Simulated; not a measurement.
# How long does r²SCAN take for SnCl4?

The system is a crystal of composition SnCl4. A run at the r²SCAN level (5 atoms, 8×8×6 k mesh) took 80 s, on 1 thread of an Intel Xeon Platinum 8488C (Sapphire Rapids).

Cell: 5 atoms, space group P4/mmm, edges of 4.488, 4.488 and 7.480 Å, angles of 90°, 30.13 Å³ per atom. Single points with forces, stress, bands on a path, DOS, Bader charges, populations and fields on a grid, run with an electronic-structure code. Settings: an 8×8×6 k mesh; no spin polarisation. Hardware for each run: 1 thread of an Intel Xeon Platinum 8488C (Sapphire Rapids).
- LDA (plane waves to 420 eV with PAW): 48 s; no gap, pressure −3.2 GPa, largest force 0.305 eV/Å
- PBE (plane waves to 420 eV with PAW): 48 s; no gap, pressure 0.0 GPa, largest force 0.000 eV/Å
- r²SCAN (plane waves to 500 eV with PAW): 80 s; no gap, pressure −1.5 GPa, largest force 0.170 eV/Å

No ratio to PBE is drawn for r²SCAN, since the runs differ in settings.

The r²SCAN run was launched with `dft run input.yaml --threads 1 --pin off --max-ram 2048MiB --backend cpu --events-out ev --progress --plain --runs-dir out`.

Each time is the wall time of a single run on a host shared with other jobs, which makes it rough. The times of the program are those of a development build of December 2026. Results belong to these settings; their convergence is not shown here.
